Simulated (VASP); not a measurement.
# TmN at 3 levels of theory: results, times and hardware

The system is a crystal of composition TmN. A run at the r²SCAN+U level (2 atoms, 6×6×6 k mesh) needed 2.5 min in VASP, with 1 MPI rank on an Intel Xeon Platinum 8488C (Sapphire Rapids). Every run below took under ten minutes.

Cell: 2 atoms, space group Fm-3m, edges of 3.400 Å, angles of 60°, 13.90 Å³ per atom. Single points with populations, computed with VASP 6.6.1. Settings: spin-polarised.

| Method | Basis | k mesh | Gap (eV) | Pressure (GPa) | Net moment (μB) | Wall time | Hardware | Notes |
| --- | --- | --- | --- | --- | --- | --- | --- | --- |
| PBE | PAW (N, Tm), 520 eV | 10×10×10 | none | 1.6 | 1.90 | 2.9 min | 1 MPI rank, Intel Xeon 6975P-C (Granite Rapids) |  |
| PBEsol | PAW (N, Tm), 900 eV | 12×12×12 | none | −5.3 | 1.89 | 6.7 min | 1 MPI rank, Intel Xeon 6975P-C (Granite Rapids) |  |
| r²SCAN+U | PAW (N, Tm), 800 eV | 6×6×6 | none | −2.2 | 2.00 | 2.5 min | 1 MPI rank, Intel Xeon Platinum 8488C (Sapphire Rapids) | U = 4 eV on Tm; also fields on a grid |

No ratio to PBE is drawn for r²SCAN+U, since the runs differ in hardware and settings. The time of r²SCAN+U includes a first step with PBE, which took 48 s. A busy host probably lengthened the run of r²SCAN+U.

Each step of the r²SCAN+U run was launched with `mpirun -np 1 vasp_std > vasp.out`.

Each time is the wall time of a single run on a host shared with other jobs, which makes it rough. Some runs may not have reached the lowest state. Results belong to these settings; their convergence is not shown here.
